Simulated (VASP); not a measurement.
# How long does r²SCAN take for OsBi?

The system is a crystal of composition OsBi. A run at the r²SCAN level (2 atoms, 10×10×10 k mesh) needed 1.7 min in VASP, with 1 MPI rank on an AMD EPYC (Zen 5). Every run below took under five minutes.

Cell: 2 atoms, space group Fm-3m, edges of 3.954 Å, angles of 60°, 21.85 Å³ per atom. Single points, computed with VASP 6.6.1. Settings: plane waves to 520 eV with PAW (Bi_d, Os); a 10×10×10 k mesh; no spin polarisation.
- LDA: 80 s with 1 MPI rank on an Intel Xeon Platinum 8259CL (Cascade Lake); no gap, pressure −8.0 GPa
- PBE (also fields on a grid): 65 s with 1 MPI rank on an Intel Xeon Platinum 8259CL (Cascade Lake); no gap, pressure 0.5 GPa
- r²SCAN: 1.7 min with 1 MPI rank on an AMD EPYC (Zen 5); no gap, pressure −2.9 GPa

No ratio to PBE is drawn for r²SCAN, since the runs differ in hardware and settings. The time of r²SCAN includes a first step with PBE, which took 18 s.

Each step of the r²SCAN run was launched with `mpirun -np 1 vasp_std > vasp.out`.

Each time is the wall time of a single run on a host shared with other jobs, which makes it rough. The results hold for the settings shown, and need not be converged.
